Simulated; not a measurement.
# What PBE and PBE0 cost for Li8Cl8

Li8Cl8 has 16 atoms, and is taken here with a charge of −1 and with spin multiplicity 2. A run at the PBE0-D4/def2-TZVP level (408 basis functions) needed 48 s, on 4 threads of an Intel Xeon at 2.7 GHz.

Neighbour distances: Li–Cl 2.19 to 2.43 Å, Li–Li 2.82 to 3.04 Å. Single points, run with an electronic-structure code. Settings: def2-TZVP (408 functions); unrestricted; no search from other starts. Each one ran with 4 threads of an Intel Xeon at 2.7 GHz.
- PBE-D4 (started from an earlier run): 18 s; energy −3741.24976 hartree
- HF (started from an earlier run): 57 s; energy −3736.75367 hartree
- PBE0-D4: 48 s; energy −3741.58497 hartree

No ratio to PBE-D4 is drawn for PBE0-D4, since the runs differ in settings. The highest filled level lies above zero in at least one run, where the extra charge is then held only by the finite basis.

The PBE0-D4 run was launched with `dft run in.yaml --threads 4 --pin off --events-out ev --progress --plain --max-ram 6963MiB`.

Each time is the wall time of a single run on a shared host, where other jobs can slow it. The program was a development build of December 2026, and later builds may differ in speed. The results hold for the settings shown, and need not be converged.
